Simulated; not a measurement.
# Nb3S3: results and run times by method

Nb3S3 has 6 atoms, and is taken here as neutral and with spin multiplicity 4, which need not be its ground state. A run at the MP2/def2-TZVP level (231 basis functions) finished in 20 s, on 4 threads of an Intel Xeon 6975P-C (Granite Rapids), building on an earlier run. Every run below took under a minute.

Neighbour distances: Nb–Nb 2.48 to 2.84 Å, Nb–S 2.34 to 2.42 Å. Single points, run with an electronic-structure code. Settings: unrestricted; no search from other starts. Hardware for each run: 4 threads of an Intel Xeon 6975P-C (Granite Rapids).

| Method | Basis | Energy (hartree) | Correlation energy (hartree) | Wall time | Notes |
| --- | --- | --- | --- | --- | --- |
| PBE-D4 | def2-TZVP (231 functions) | −1365.33487 | – | 4.8 s | core potential; started from an earlier run |
| r²SCAN-D4 | def2-TZVP (231 functions) | −1365.75991 | – | 12 s | core potential; started from an earlier run |
| HF | STO-3G (108 functions) | −12327.83312 | – | 8.5 s |  |
| HSE06-D4 | def2-TZVP (231 functions) | −1365.26353 | – | 12 s | core potential; started from an earlier run |
| PBE0-D4 | def2-TZVP (231 functions) | −1365.28497 | – | 13 s | core potential; started from an earlier run |
| B2PLYP | def2-TZVP (231 functions) | −1365.05241 | – | 21 s | 15 frozen orbitals; core potential; started from an earlier run |
| MP2 | def2-TZVP (231 functions) | −1363.48146 | −1.61037 | 20 s | 15 frozen orbitals; core potential; started from an earlier run |

No ratio to PBE-D4/def2-TZVP is drawn for the higher levels, because of a start from an earlier run. ⟨S²⟩ of the unrestricted determinant reaches 5.27, against 3.75 for a pure spin state.

The MP2/def2-TZVP run was launched with `dft run in.yaml --threads 4 --pin off --events-out ev --progress --plain --max-ram 4787MiB`.

Times are wall-clock times, each measured once on a host shared with other jobs, which makes it rough. The program was a development build of December 2026, and later builds may differ in speed. The results hold for the settings shown, and need not be converged.
